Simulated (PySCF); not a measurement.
# The cost of calculations on C5H10Ge

C5H10Ge (SMILES [GeH3][CH]1CC=CC1) has 16 atoms, and is taken here as neutral and with spin multiplicity 1. A TDDFT calculation at the B3LYP/def2-SVPD level (218 basis functions) took 16 s in PySCF, on 1 thread of an AMD EPYC 9B45 (Zen 5). Every run below took under a minute.

Neighbour distances: Ge–C 1.98 Å, C–C 1.32 to 1.54 Å, Ge–H 1.50 Å, C–H 1.08 to 1.10 Å. TDDFT calculation with polarisability, run with PySCF 2.14.0 (with in-house routines). Settings: def2-SVPD (218 functions); density fitting; continuum solvent, acetonitrile. B3LYP (6 singlets) took 16 s on 1 thread of an AMD EPYC 9B45 (Zen 5). Result: lowest singlet excitation 6.28 eV, HOMO–LUMO gap 7.03 eV.

Another geometry was used too. Neighbour distances: Ge–C 1.98 Å, C–C 1.33 to 1.54 Å, Ge–H 1.49 Å, C–H 1.08 to 1.10 Å. NMR calculation, computed with PySCF 2.14.0 (with in-house routines). Settings: pcSseg-1 (176 functions); density fitting; continuum solvent, cyclohexane. BLYP took 11 s on 1 thread of an AMD EPYC 9B45 (Zen 5). Result: mean C shielding 99.3 ppm, mean H shielding 28.19 ppm, HOMO–LUMO gap 5.31 eV.

Times are wall-clock times, each measured once on a shared host, where other jobs can slow it. The results hold for the settings shown, and need not be converged.
